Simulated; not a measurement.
# The cost of calculations on CH6AlFMgSi

CH6AlFMgSi has 11 atoms, and is taken here as neutral and with spin multiplicity 1. A run at the r²SCAN-D4/def2-SVP level (112 basis functions) finished in 2.5 s, on 2 threads of an Arm Neoverse V2. Every run below took under ten seconds.

Neighbour distances include: Al–Si 2.60 Å, Mg–Si 2.59 Å, Mg–Al 2.63 Å, Al–F 1.67 Å. No bond of normal length joins CH4AlFMgSi, H and H, which come within 0.83 Å. Single points, computed with an electronic-structure code. Hardware for each run: 2 threads of an Arm Neoverse V2.

| Method | Basis | Energy (hartree) | Wall time | Notes |
| --- | --- | --- | --- | --- |
| r²SCAN-D4 | def2-SVP (112 functions) | −872.99754 | 2.5 s | no search from other starts |
| HF | STO-3G (43 functions) | −860.49603 | 0.18 s |  |

No cost ratio is given, since the runs differ in settings.

The r²SCAN-D4/def2-SVP run was launched with `dft run input.yaml --threads 2 --pin off --max-ram 4350MiB --events-out events.jsonl --progress --plain --runs-dir runs`.

Each time is the wall time of a single run on a host shared with other jobs, which makes it rough. The program was a development build of December 2026, and later builds may differ in speed. Unless noted, its times include a search for a lower state from other starts. Results belong to these settings; their convergence is not shown here.
